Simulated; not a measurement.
# How long does r²SCAN take for MgHf7O15?

The system is a periodic cell of composition MgHf7O15. A relaxation of cell and atoms at the r²SCAN level (23 atoms, 2×4×4 k mesh) needed 5.7 min, on 8 threads of an Intel Xeon Platinum 8488C (Sapphire Rapids). Every run below took under ten minutes.

Starting cell: 23 atoms, space group P1, edges of 10.064, 5.032 and 5.172 Å, angles of 90°, 11.39 Å³ per atom. Relaxations of cell and atoms, run with an electronic-structure code. Settings: a 2×4×4 k mesh; no spin polarisation.

| Method | Basis | Relaxed volume (Å³/atom) | Gap (eV) | Wall time | Hardware |
| --- | --- | --- | --- | --- | --- |
| PBE | PAW (an earlier set), 420 eV | 11.77 | 3.80 | 3.8 min | 8 threads, AMD EPYC 7R43 (Zen 3) |
| PBEsol | PAW (an earlier set), 420 eV | 11.38 | 3.75 | 4.4 min | 8 threads, AMD EPYC 7R43 (Zen 3) |
| r²SCAN | PAW (an earlier set), 500 eV | 11.48 | 4.34 | 5.7 min | 8 threads, Intel Xeon Platinum 8488C (Sapphire Rapids) |

No ratio to PBE is drawn for r²SCAN, since the runs differ in hardware and settings.

The r²SCAN run was launched with `dft run input.yaml --threads 8 --pin off --max-ram 24576MiB --backend cpu --events-out ev --progress --plain --runs-dir out`.

Each time is the wall time of a single run on a host shared with other jobs, which makes it rough. The program was a development build of December 2026, and later builds may differ in speed. Gaps are read on the k mesh, which can miss the band edges. Results belong to these settings; their convergence is not shown here.
